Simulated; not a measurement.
# How long does CCSD(T) take for Si2H3O2Cl2F?

Si2H3O2Cl2F (SMILES O[SiH2]O[Si](F)(Cl)Cl) has 10 atoms, and is taken here as neutral and with spin multiplicity 1. A run at the CCSD(T)/def2-TZVPP level (303 basis functions) needed 9.0 s, on one NVIDIA H100 GPU and 2 threads of an AMD EPYC 7R13 (Zen 3). Every run below took under a minute.

Neighbour distances include: Si–Cl 2.02 Å, Si–F 1.58 Å, Si–O 1.60 to 1.65 Å, Si–H 1.48 Å. Single points, computed with an electronic-structure code. Each run used one NVIDIA H100 GPU and 2 threads of an AMD EPYC 7R13 (Zen 3).

| Method | Basis | Energy (hartree) | Correlation energy (hartree) | HOMO–LUMO gap (eV) | Dipole (D) | Wall time | Notes |
| --- | --- | --- | --- | --- | --- | --- | --- |
| PBE-D4 | def2-TZVPP (303 functions) | −1751.05392 | – | 7.06 | 1.76 | 5.5 s | also forces |
| r²SCAN-D4 | def2-TZVPP (303 functions) | −1751.76303 | – | 7.93 | 1.81 | 6.0 s | also forces |
| PBE0-D4 | def2-TZVPP (303 functions) | −1751.18660 | – | 9.47 | – | 7.5 s |  |
| ωB97M-V | def2-TZVPP (303 functions) | −1751.84067 | – | 13.32 | 1.79 | 9.0 s | also forces |
| ωB97X-V | def2-TZVPP (303 functions) | −1751.66846 | – | 13.90 | – | 10 s |  |
| B2PLYP | def2-TZVPP (303 functions) | −1751.34155 | – | – | – | 6.0 s | 23 frozen orbitals |
| MP2 | def2-QZVPP (541 functions) | −1749.79932 | −1.44563 | – | – | 4.6 s | 23 frozen orbitals |
| CCSD(T) | def2-TZVPP (303 functions) | −1749.71702 | −1.42059 | – | – | 9.0 s | 23 frozen orbitals |

No ratio to PBE-D4/def2-TZVPP is drawn for the higher levels, because of different settings or a GPU on a shared host.

The CCSD(T)/def2-TZVPP run was launched with `dft run in.yaml --threads 2 --pin off --events-out ev --progress --plain --max-ram 32768MiB --backend cuda --devices 0, --max-vram 18GiB`.

Times are wall-clock times, each measured once on a host shared with other jobs, which makes it rough. Other jobs may have used the GPU too. The times of the program are those of a development build of December 2026. Unless noted, its times include a search for a lower state from other starts. The results hold for the settings shown, and need not be converged.
